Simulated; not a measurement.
# Timings for Al3H3: PBE, CCSD(T) and more

Al3H3 has 6 atoms, and is taken here with a charge of +1 and with spin multiplicity 2. A run at the CCSD(T)/def2-TZVPP level (168 basis functions) finished in 20 s, on 4 threads of an Arm Neoverse V2, building on an earlier run. Every run below took under a minute.

Neighbour distances: Al–Al 2.47 to 2.69 Å, Al–H 1.62 Å. No bond of normal length joins Al3H2 and H, which come within 1.94 Å. Single points, computed with an electronic-structure code. Settings: unrestricted. Each one ran with 4 threads of an Arm Neoverse V2.

| Method | Basis | Energy (hartree) | Correlation energy (hartree) | Wall time | Notes |
| --- | --- | --- | --- | --- | --- |
| PBE-D4 | def2-TZVP (129 functions) | −728.37014 | – | 1.5 s | no search from other starts; started from an earlier run |
| r²SCAN-D4 | def2-TZVP (129 functions) | −728.68945 | – | 4.3 s | no search from other starts; started from an earlier run |
| PBE0-D4 | def2-TZVP (129 functions) | −728.43123 | – | 4.0 s |  |
| CCSD(T) | def2-TZVPP (168 functions) | −727.44828 | −0.25531 | 20 s | 15 frozen orbitals; no search from other starts; started from an earlier run |

No ratio to PBE-D4/def2-TZVP is drawn for r²SCAN-D4/def2-TZVP, PBE0-D4/def2-TZVP or CCSD(T)/def2-TZVPP, because of different settings or a start from an earlier run. ⟨S²⟩ of the unrestricted determinant reaches 1.14, against 0.75 for a pure spin state. The T1 diagnostic reaches 0.068, so coupled cluster is less dependable here than usual.

The CCSD(T)/def2-TZVPP run was launched with `dft run in.yaml --threads 4 --pin off --events-out ev --progress --plain --max-ram 3916MiB`.

Each time is the wall time of a single run on a shared host, where other jobs can slow it. The program was a development build of December 2026, and later builds may differ in speed. Unless noted, its times include a search for a lower state from other starts. The results hold for the settings shown, and need not be converged.
